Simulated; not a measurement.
# How long does r²SCAN take for CHNaOSn?

CHNaOSn has 5 atoms, and is taken here as neutral and with spin multiplicity 1. A run at the r²SCAN-D4/def2-SVP level (74 basis functions) took 4.2 s, on 1 thread of an Intel Xeon at 2.5 GHz (Skylake/Cascade Lake). Every run below took under ten seconds.

Neighbour distances include: Na–Sn 3.72 Å, Sn–O 2.06 Å, Sn–C 2.09 Å, Na–O 1.96 Å. Single points, computed with an electronic-structure code. Each run used 1 thread of an Intel Xeon at 2.5 GHz (Skylake/Cascade Lake).
- r²SCAN-D4 (def2-SVP, 74 functions; no search from other starts; core potential): 4.2 s; energy −490.29453 hartree
- HF (STO-3G, 47 functions): 1.5 s; energy −6234.86141 hartree

No cost ratio is given, since the runs differ in settings.

The r²SCAN-D4/def2-SVP run was launched with `dft run input.yaml --threads 1 --pin off --max-ram 2610MiB --events-out events.jsonl --progress --plain --runs-dir runs`.

Each time is the wall time of a single run on a shared host, where other jobs can slow it. The times of the program are those of a development build of December 2026. Unless noted, its times include a search for a lower state from other starts. Results belong to these settings; their convergence is not shown here.
